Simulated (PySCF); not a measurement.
# How long does PBE0 take for C5H7F3O?

C5H7F3O (SMILES CCC(O)C(F)=C(F)F) has 16 atoms, and is taken here as neutral and with spin multiplicity 1. An NMR calculation at the PBE0/pcSseg-1 level (188 basis functions) took 23 s in PySCF, on 1 thread of an Arm Neoverse V2.

Neighbour distances include: C–F 1.32 to 1.34 Å, C–O 1.40 Å, C–C 1.33 to 1.54 Å, O–H 0.97 Å. NMR calculations, run with PySCF 2.14.0 (with in-house routines). Settings: density fitting. Each one ran with 1 thread of an Arm Neoverse V2.

| Method | Basis | Mean C shielding (ppm) | Mean H shielding (ppm) | HOMO–LUMO gap (eV) | Wall time | Notes |
| --- | --- | --- | --- | --- | --- | --- |
| LDA | pcSseg-1 (188 functions) | 91.8 | 29.52 | 5.27 | 24 s |  |
| PBE0 | pcSseg-1 (188 functions) | 99.3 | 29.99 | 7.74 | 23 s | also field gradients |
| WP04 | def2-SVP (161 functions) | 103.0 | 30.45 | 6.64 | 16 s |  |

No ratio to LDA/pcSseg-1 is drawn for PBE0/pcSseg-1 or WP04/def2-SVP, since the runs differ in settings.

Times are wall-clock times, each measured once on a shared host, where other jobs can slow it. Results belong to these settings; their convergence is not shown here.
